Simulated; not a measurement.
# The cost of calculations on YSi11O24

The system is a supercell of composition YSi11O24. A run at the HSE06 level (36 atoms, 1×1×1 shifted k mesh) finished in 3.6 min, on 8 threads of an Arm Neoverse V1, building on an earlier run.

Cell: 36 atoms, edges of 7.454, 7.454 and 10.042 Å, angles of 70.3°, 70.3° and 71.4°, 13.36 Å³ per atom. Single points with forces, run with an electronic-structure code. Settings: a 1×1×1 shifted k mesh; spin-polarised; total moment held. Each run used 8 threads of an Arm Neoverse V1.
- LDA (plane waves to 420 eV with PAW (an earlier set)): 8.9 s; gap 0.12 eV, largest force 0.430 eV/Å, net moment 1.00 μB
- PBE (plane waves to 550 eV with PAW (an earlier set)): 13 s; gap 0.13 eV, largest force 0.038 eV/Å, net moment 1.00 μB
- r²SCAN (plane waves to 500 eV with PAW (an earlier set)): 20 s; gap 0.14 eV, largest force 0.467 eV/Å, net moment 1.00 μB
- HSE06 (plane waves to 420 eV with PAW (an earlier set); started from an earlier run; also populations, field gradients and analysis of states): 3.6 min; gap 0.56 eV, largest force 1.209 eV/Å, net moment 1.00 μB

No ratio to PBE is drawn for r²SCAN or HSE06, since the runs differ in settings. The gap is 0.44 eV wider with HSE06 than with LDA. At one k point in this cell, the results of HSE06 may be off.

The HSE06 run was launched with `dft run input.yaml --threads 8 --pin off --max-ram 18841MiB --backend cpu --events-out ev --progress --plain --runs-dir out`.

Times are wall-clock times, each measured once on a host shared with other jobs, which makes it rough. The times of the program are those of a development build of December 2026. With spin, its times can include a search for a lower state. Gaps lie between the cell's highest filled and lowest empty level on the k mesh. The 1×1×1 mesh is coarse, and a denser one would cost more. The results hold for the settings shown, and need not be converged.
